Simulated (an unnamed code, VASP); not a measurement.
# GeSe: results and run times by method

The system is a crystal of composition GeSe. A run at the G₀W₀@PBE level (2 atoms, 3×3×3 k mesh) needed 36 min in VASP, with 1 MPI rank on an AMD EPYC 9R45 (Zen 5).

Cell: 2 atoms, space group F-43m, edges of 4.488 Å, angles of 60°, 31.97 Å³ per atom. Single points, computed with VASP 6.6.1. Settings: no spin polarisation.

| Method | Basis | k mesh | Gap (eV) | Pressure (GPa) | Wall time | Hardware | Notes |
| --- | --- | --- | --- | --- | --- | --- | --- |
| PBE | PAW (Ge_d, Se), 520 eV | 4×4×4 | none | −0.8 | 11 s | 1 MPI rank, AMD EPYC 7R13 (Zen 3) | also fields on a grid |
| HF | PAW (Ge_d, Se), 410 eV | 4×4×4 | 4.64 | 3.1 | 10 min | 1 MPI rank, AMD EPYC 7R13 (Zen 3) |  |
| r²SCAN50 | PAW (Ge_d, Se), 450 eV | 4×4×4 | 2.01 | −1.8 | 7.3 min | 1 MPI rank, AMD EPYC 7R13 (Zen 3) | also fields on a grid |
| G₀W₀@PBE | PAW (Ge_d_GW, Se_GW), 500 eV | 3×3×3 | 1.21 | – | 36 min | 1 MPI rank, AMD EPYC 9R45 (Zen 5) | 155 bands; screening to 100 eV; low-scaling algorithm; PRECFOCK = Fast |

No ratio to PBE is drawn for r²SCAN50 or G₀W₀@PBE, since the runs differ in hardware or settings. The 1.21 eV of G₀W₀@PBE is a quasiparticle gap; its starting point has 0.87 eV. The times of HF and r²SCAN50 include a first step with PBE, which took 5.7 s and 6.3 s. Of the 36 min for G₀W₀@PBE, the GW step itself took 35 min.

The starting cell is the same as above. Relaxations of cell and atoms, run with the unnamed code. Settings: plane waves to 420 eV with PAW; no spin polarisation.

| Method | k mesh | Relaxed volume (Å³/atom) | Gap (eV) | Hardware | Notes |
| --- | --- | --- | --- | --- | --- |
| PBEsol | 7×7×7 | 30.27 | none | 2 threads, Intel Xeon Platinum 8581C (Emerald Rapids) | also fields on a grid |
| HF | 4×4×4 | 35.08 | 4.85 | 1 × NVIDIA H100 + 2 threads, AMD EPYC 7R13 (Zen 3) | also fields on a grid |
| B3LYP | 4×4×4 | 33.14 | 0.88 | 2 threads, Arm Neoverse V2 |  |

No ratio to PBEsol is drawn for B3LYP, since the runs differ in hardware and settings.

Starting cell: 2 atoms, space group F-43m, edges of 4.487 Å, angles of 60°, 31.93 Å³ per atom. Relaxations of cell and atoms, run with the unnamed code. Settings: a 6×6×6 k mesh; no spin polarisation. Each run used 2 threads of an Arm Neoverse V1.

| Method | Basis | Relaxed volume (Å³/atom) | Gap (eV) |
| --- | --- | --- | --- |
| LDA | PAW, 420 eV | 29.33 | none |
| r²SCAN | PAW, 500 eV | 31.28 | 0.16 |

Each step of the G₀W₀@PBE run was launched with `mpirun -np 1 vasp_std > vasp.out`.

Times are wall-clock times, each measured once on a host shared with other jobs, which makes it rough. Gaps are read on the k mesh, which can miss the band edges. The results hold for the settings shown, and need not be converged.
